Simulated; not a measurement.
# CH10Ge2OSi at 4 levels of theory: results, times and hardware

CH10Ge2OSi (SMILES CO[SiH2][GeH2][GeH3]) has 15 atoms, and is taken here as neutral and with spin multiplicity 1. A run at the CCSD(T)/def2-SVP level (160 basis functions) took 2.4 min, on 2 threads of an Intel Xeon at 2.5 GHz (Skylake/Cascade Lake).

Neighbour distances include: Ge–Ge 2.42 Å, Ge–Si 2.39 Å, Si–O 1.67 Å, C–O 1.41 Å. Single points, computed with an electronic-structure code. Each one ran with 2 threads of an Intel Xeon at 2.5 GHz (Skylake/Cascade Lake).
- PBE0 (def2-SVPD, 223 functions; also forces): 30 s; energy −4561.39906 hartree, HOMO–LUMO gap 7.04 eV, dipole 0.82 D
- MP2 (def2-TZVPP, 340 functions; 25 frozen orbitals): 46 s; energy −4559.37832 hartree, correlation energy −1.06627 hartree
- CCSD(T) (def2-SVP, 160 functions; 25 frozen orbitals): 2.4 min; energy −4558.51822 hartree, correlation energy −0.98034 hartree

No ratio to PBE0/def2-SVPD is drawn for MP2/def2-TZVPP or CCSD(T)/def2-SVP, since the runs differ in settings.

Another geometry was used too. Neighbour distances include: Ge–Ge 2.38 Å, Ge–Si 2.32 Å, Si–O 1.62 Å, C–O 1.39 Å. Single point, computed with an electronic-structure code. Settings: def2-SVP (160 functions); no search from other starts. r²SCAN-D4 took 6.0 s on 2 threads of an Intel Xeon at 2.5 GHz (Skylake/Cascade Lake). Result: energy −4562.05583 hartree, HOMO–LUMO gap 6.11 eV.

The CCSD(T)/def2-SVP run was launched with `dft run input.yaml --threads 2 --pin off --max-ram 5220MiB --events-out events.jsonl --progress --plain --runs-dir runs`.

Times are wall-clock times, each measured once on a host shared with other jobs, which makes it rough. The times of the program are those of a development build of December 2026. Unless noted, its times include a search for a lower state from other starts. Results belong to these settings; their convergence is not shown here.
